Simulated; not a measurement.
# BSiOF at 3 levels of theory: results, times and hardware

BSiOF (SMILES FB1O[Si]1) has 4 atoms, and is taken here as neutral and with spin multiplicity 1. A run at the CCSD(T)/def2-TZVPP level (135 basis functions) needed 35 s, on 1 thread of an Intel Xeon at 2.5 GHz (Skylake/Cascade Lake).

Neighbour distances: Si–O 1.79 Å, B–Si 1.92 Å, B–F 1.33 Å, B–O 1.35 Å. Single points, run with an electronic-structure code. Each one ran with 1 thread of an Intel Xeon at 2.5 GHz (Skylake/Cascade Lake).

| Method | Basis | Energy (hartree) | Wall time | Notes |
| --- | --- | --- | --- | --- |
| r²SCAN-D4 | def2-SVP (60 functions) | −489.08640 | 2.2 s | no search from other starts |
| HF | STO-3G (24 functions) | −481.88178 | 0.44 s |  |

No ratio is drawn from the two times, since the runs differ in settings.

Another geometry was used too. Neighbour distances: Si–O 1.77 Å, B–Si 1.93 Å, B–F 1.31 Å, B–O 1.35 Å. Single point, run with an electronic-structure code. Settings: def2-TZVPP (135 functions). CCSD(T) (8 frozen orbitals) took 35 s on 1 thread of an Intel Xeon at 2.5 GHz (Skylake/Cascade Lake). Result: energy −488.76635 hartree, correlation energy −0.70184 hartree.

The CCSD(T)/def2-TZVPP run was launched with `dft run input.yaml --threads 1 --pin off --max-ram 2610MiB --events-out events.jsonl --progress --plain --runs-dir runs`.

Times are wall-clock times, each measured once on a shared host, where other jobs can slow it. The times of the program are those of a development build of December 2026. Unless noted, its times include a search for a lower state from other starts. Results belong to these settings; their convergence is not shown here.
